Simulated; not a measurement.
# What PBE and CCSD(T) cost for C2H6F3GaO

C2H6F3GaO has 13 atoms, and is taken here with a charge of +1 and with spin multiplicity 2. A run at the CCSD(T)/def2-SVP level (146 basis functions) finished in 4.0 min, on 4 threads of an Arm Neoverse V2, building on an earlier run. Every run below took under five minutes.

Neighbour distances: Ga–F 1.77 Å, Ga–O 2.04 Å, C–O 1.44 Å, C–H 1.11 Å. Single points, computed with an electronic-structure code. Settings: unrestricted; no search from other starts. Each one ran with 4 threads of an Arm Neoverse V2.

| Method | Basis | Energy (hartree) | Correlation energy (hartree) | Wall time | Notes |
| --- | --- | --- | --- | --- | --- |
| PBE-D4 | def2-TZVP (270 functions) | −2378.60042 | – | 16 s | started from an earlier run |
| PBE0-D4 | def2-TZVP (270 functions) | −2378.62096 | – | 38 s |  |
| CCSD(T) | def2-SVP (146 functions) | −2376.05671 | −1.28391 | 4.0 min | 15 frozen orbitals; started from an earlier run |

No ratio to PBE-D4/def2-TZVP is drawn for PBE0-D4/def2-TZVP or CCSD(T)/def2-SVP, since the runs differ in settings.

The CCSD(T)/def2-SVP run was launched with `dft run in.yaml --threads 4 --pin off --events-out ev --progress --plain --max-ram 4787MiB`.

Times are wall-clock times, each measured once on a host shared with other jobs, which makes it rough. The times of the program are those of a development build of December 2026. Results belong to these settings; their convergence is not shown here.
